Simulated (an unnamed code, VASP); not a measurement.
# How long does r²SCAN take for Th2AuF11?

The system is a periodic cell of composition Th2AuF11. A run at the r²SCAN level (28 atoms, 4×4×4 k mesh) needed 9.6 min in VASP, on one NVIDIA H100 GPU and 4 MPI ranks on an AMD EPYC 7R13 (Zen 3).

Cell: 28 atoms, space group I4/mcm, edges of 8.595 Å, angles of 97.8°, 97.8° and 136.9°, 14.41 Å³ per atom. Single point with forces, stress and field gradients, computed with VASP 6.6.1. Settings: plane waves to 800 eV with PAW (Au, F, Th); a 4×4×4 k mesh; no spin polarisation. r²SCAN took 9.6 min on one NVIDIA H100 GPU and 4 MPI ranks on an AMD EPYC 7R13 (Zen 3). Result: gap 2.76 eV, pressure 0.6 GPa, largest force 0.137 eV/Å.

The time of r²SCAN includes a first step with PBE, which took 4.2 min. A busy host probably lengthened the run of r²SCAN.

Starting cell: 28 atoms, space group I4/mcm, edges of 8.595 Å, angles of 97.8°, 97.8° and 136.9°, 14.41 Å³ per atom. Relaxation of the atoms, run with the unnamed code. Further output: populations and field gradients. Settings: plane waves to 420 eV with PAW; a 4×4×4 k mesh; no spin polarisation. PBE result: gap 2.46 eV.

Each step of the r²SCAN run was launched with `mpirun -np 4 vasp_std > vasp.out`.

Times are wall-clock times, each measured once on a host shared with other jobs, which makes it rough. Other jobs may have used the GPU too. The unnamed code was a development build of December 2026. Gaps are read on the k mesh, which can miss the band edges. The results hold for the settings shown, and need not be converged.
